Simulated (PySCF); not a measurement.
# How long does PBE0 take for C6H9NO?

C6H9NO (SMILES C#CCC(=O)NCC) has 17 atoms, and is taken here as neutral and with spin multiplicity 1. An NMR calculation at the PBE0/pcSseg-1 level (181 basis functions) finished in 37 s in PySCF, on 1 thread of an Arm Neoverse V1. Every run below took under a minute.

Neighbour distances include: C–O 1.21 Å, C–N 1.35 to 1.45 Å, C–C 1.20 to 1.53 Å, N–H 1.01 Å. NMR calculations, computed with PySCF 2.14.0 (with in-house routines). Settings: density fitting. Hardware for each run: 1 thread of an Arm Neoverse V1.
- BLYP (STO-3G, 49 functions; also field gradients): 9.8 s; mean C shielding 179.2 ppm, mean H shielding 30.84 ppm, HOMO–LUMO gap 5.09 eV
- OPBE (3-21G, 90 functions; also field gradients): 14 s; mean C shielding 150.9 ppm, mean H shielding 30.44 ppm, HOMO–LUMO gap 5.51 eV
- PBE0 (pcSseg-1, 181 functions; also fields on a grid): 37 s; mean C shielding 117.7 ppm, mean H shielding 29.01 ppm, HOMO–LUMO gap 7.87 eV

No ratio to BLYP/STO-3G is drawn for PBE0/pcSseg-1, since the runs differ in settings.

Each time is the wall time of a single run on a shared host, where other jobs can slow it. Results belong to these settings; their convergence is not shown here.
